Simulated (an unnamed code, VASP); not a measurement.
# Li2WO4: PBEsol and r²SCAN

The system is a crystal of composition Li2WO4. A relaxation of cell and atoms at the r²SCAN+rVV10 level (7 atoms, 4×4×8 k mesh) took 67 min in VASP, with 1 MPI rank on an AMD EPYC (Zen 5).

Starting cell: 7 atoms, space group P4/mmm, edges of 5.421, 5.421 and 2.955 Å, angles of 90°, 12.41 Å³ per atom. Relaxation of cell and atoms, run with VASP 6.6.1. Settings: plane waves to 830 eV with PAW (Li_sv, O, W_sv); a 4×4×8 k mesh; no spin polarisation. r²SCAN+rVV10 took 67 min with 1 MPI rank on an AMD EPYC (Zen 5). Result: relaxed volume 12.38 Å³/atom, no gap.

The time of r²SCAN+rVV10 includes a first relaxation with PBE, which took 22 min.

Starting cell: 7 atoms, space group P4/mmm, edges of 5.127, 5.127 and 2.976 Å, angles of 90°, 11.18 Å³ per atom. Relaxation of cell and atoms, run with the unnamed code. Further output: fields on a grid. Settings: plane waves to 420 eV with PAW; a 4×4×8 k mesh; no spin polarisation; PBEsol. Result: relaxed volume 12.41 Å³/atom, no gap.

Each step of the r²SCAN+rVV10 run was launched with `mpirun -np 1 vasp_std > vasp.out`.

Times are wall-clock times, each measured once on a shared host, where other jobs can slow it. The results hold for the settings shown, and need not be converged.
